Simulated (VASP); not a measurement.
# How long does HSE06 take for Na2TeBr6?

The system is a crystal of composition Na2TeBr6. A run at the HSE06 level (9 atoms, 2×2×2 k mesh) needed 6.9 min in VASP, with 1 MPI rank on an AMD EPYC (Zen 5).

Cell: 9 atoms, space group Fm-3m, edges of 7.367 Å, angles of 60°, 31.42 Å³ per atom. Single points with forces, stress and fields on a grid, run with VASP 6.6.1. Settings: no spin polarisation.
- PBE (plane waves to 520 eV with PAW (Br, Na_pv, Te); 3×3×3 mesh): 2.8 min with 1 MPI rank on an AMD EPYC 7R13 (Zen 3); gap 2.24 eV, pressure 4.9 GPa, largest force 1.540 eV/Å
- HSE06 (plane waves to 400 eV with PAW (Br, Na_pv, Te); 2×2×2 mesh; PRECFOCK = Fast): 6.9 min with 1 MPI rank on an AMD EPYC (Zen 5); gap 2.65 eV, pressure 4.0 GPa, largest force 1.164 eV/Å

No ratio is drawn from the two times, since the runs differ in hardware and settings. The forces show that the atoms are well away from equilibrium. The time of HSE06 includes a first step with PBE, which took 28 s.

Each step of the HSE06 run was launched with `mpirun -np 1 vasp_std > vasp.out`.

Each time is the wall time of a single run on a host shared with other jobs, which makes it rough. Gaps are read on the k mesh, which can miss the band edges. Results belong to these settings; their convergence is not shown here.
